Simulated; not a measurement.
SnH4S3 at 11 levels of theory: results, times and hardware

SnH4S3 (SMILES [SH][SnH]([SH])[SH]) has 8 atoms, and is taken here as neutral and with spin multiplicity 1. A run at the CCSD(T)/def2-TZVPP level (232 basis functions) finished in 2.6 min, on 4 threads of an Arm Neoverse V1. Every run below took under five minutes.

Neighbour distances: Sn–S 2.40 Å, Sn–H 1.70 Å, S–H 1.34 Å. Single points, computed with an electronic-structure code. Settings: core potential. Each one ran with 4 threads of an Arm Neoverse V1.

Method     Basis                       Energy (hartree)  Correlation energy (hartree)  HOMO–LUMO gap (eV)  Dipole (D)  Wall time  Notes
BLYP-D4    def2-TZVPP (232 functions)  −1411.35176       –                             3.80                –           2.5 s
revPBE-D4  def2-TZVPP (232 functions)  −1411.25157       –                             3.94                –           2.4 s
B97M-V     def2-TZVPP (232 functions)  −1411.10350       –                             4.58                –           11 s
r²SCAN-D4  def2-TZVPP (232 functions)  −1411.40538       –                             4.39                0.39        6.0 s      also forces
HSE06-D4   def2-TZVPP (232 functions)  −1410.97563       –                             5.24                –           4.3 s
LC-ωPBE    def2-TZVPP (232 functions)  −1411.09411       –                             10.87               –           3.2 s
PBE0-D4    def2-TZVPP (232 functions)  −1410.99987       –                             6.01                –           3.9 s
B2PLYP     def2-TZVPP (232 functions)  −1410.80769       –                             –                   –           6.5 s      19 frozen orbitals
MP2        def2-QZVPP (412 functions)  −1409.55229       −1.12106                      –                   –           21 s       19 frozen orbitals
RPA@PBE    def2-TZVPP (232 functions)  −1409.71229       −1.37999                      –                   –           6.0 s      19 frozen orbitals
CCSD(T)    def2-TZVPP (232 functions)  −1409.34065       −0.94539                      –                   –           2.6 min    19 frozen orbitals

With matching settings and hardware, B2PLYP/def2-TZVPP took about 2.6 times as long as BLYP-D4/def2-TZVPP, RPA@PBE/def2-TZVPP about 2.4 times and CCSD(T)/def2-TZVPP about 63 times. No ratio to BLYP-D4/def2-TZVPP is drawn for r²SCAN-D4/def2-TZVPP or MP2/def2-QZVPP, since the runs differ in settings.

The CCSD(T)/def2-TZVPP run was launched with:
    dft run in.yaml --threads 4 --pin off --events-out ev --progress --plain --max-ram 10444MiB

Times are wall-clock times, each measured once on a host shared with other jobs, which makes it rough. The program was a development build of December 2026, and later builds may differ in speed. Unless noted, its times include a search for a lower state from other starts. Results belong to these settings; their convergence is not shown here.
